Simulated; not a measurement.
# C3H12AlNSi at 3 levels of theory: results, times and hardware

C3H12AlNSi (SMILES C[N]([SiH3])[Al]([CH3])[CH3]) has 18 atoms, and is taken here as neutral and with spin multiplicity 1. A run at the CCSD(T)/def2-SVP level (152 basis functions) took 7.5 s, on 4 threads of an AMD EPYC 9R45 (Zen 5). Every run below took under ten seconds.

Neighbour distances include: Si–N 1.75 Å, Al–N 1.81 Å, Al–C 1.96 Å, C–N 1.47 Å. Single points, computed with an electronic-structure code. Each one ran with 4 threads of an AMD EPYC 9R45 (Zen 5).

| Method | Basis | Energy (hartree) | Correlation energy (hartree) | Wall time | Notes |
| --- | --- | --- | --- | --- | --- |
| MP2 | def2-TZVPP (376 functions) | −706.99478 | −0.95695 | 3.6 s | 14 frozen orbitals |
| CCSD(T) | def2-SVP (152 functions) | −706.53363 | −0.87956 | 7.5 s | 14 frozen orbitals |

No ratio is drawn from the two times, since the runs differ in settings.

Another geometry was used too. Neighbour distances include: Si–N 1.73 Å, Al–N 1.83 Å, Al–C 1.99 to 2.00 Å, C–N 1.46 Å. Single point, computed with an electronic-structure code. Settings: def2-SVP (152 functions); no search from other starts. r²SCAN-D4 took 0.72 s on 4 threads of an AMD EPYC 9R45 (Zen 5). Result: energy −707.80575 hartree.

The CCSD(T)/def2-SVP run was launched with `dft run input.yaml --threads 4 --pin off --max-ram 7830MiB --events-out events.jsonl --progress --plain --runs-dir runs`.

Times are wall-clock times, each measured once on a shared host, where other jobs can slow it. The program was a development build of December 2026, and later builds may differ in speed. Unless noted, its times include a search for a lower state from other starts. Results belong to these settings; their convergence is not shown here.
